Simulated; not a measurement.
# How long does PBE0 take for C10?

C10 has 10 atoms, and is taken here with a charge of −1 and with spin multiplicity 2. A run at the PBE0-D4/def2-TZVPD level (370 basis functions) finished in 2.2 min, on 4 threads of an Arm Neoverse V2. Every run below took under five minutes.

Neighbour distances: C–C 1.31 Å. Single points, run with an electronic-structure code. Settings: def2-TZVPD (370 functions); unrestricted; no search from other starts. Each run used 4 threads of an Arm Neoverse V2.
- PBE-D4 (started from an earlier run): 55 s; energy −380.40018 hartree
- LC-ωPBE (started from an earlier run): 95 s; energy −380.44247 hartree
- PBE0-D4: 2.2 min; energy −380.36875 hartree

No ratio to PBE-D4 is drawn for LC-ωPBE or PBE0-D4, because of different settings or a start from an earlier run. The highest filled level lies above zero in at least one run, where the extra charge is then held only by the finite basis. ⟨S²⟩ of the unrestricted determinant reaches 1.07, against 0.75 for a pure spin state.

The PBE0-D4 run was launched with `dft run in.yaml --threads 4 --pin off --events-out ev --progress --plain --max-ram 8704MiB`.

Each time is the wall time of a single run on a shared host, where other jobs can slow it. The program was a development build of December 2026, and later builds may differ in speed. Results belong to these settings; their convergence is not shown here.
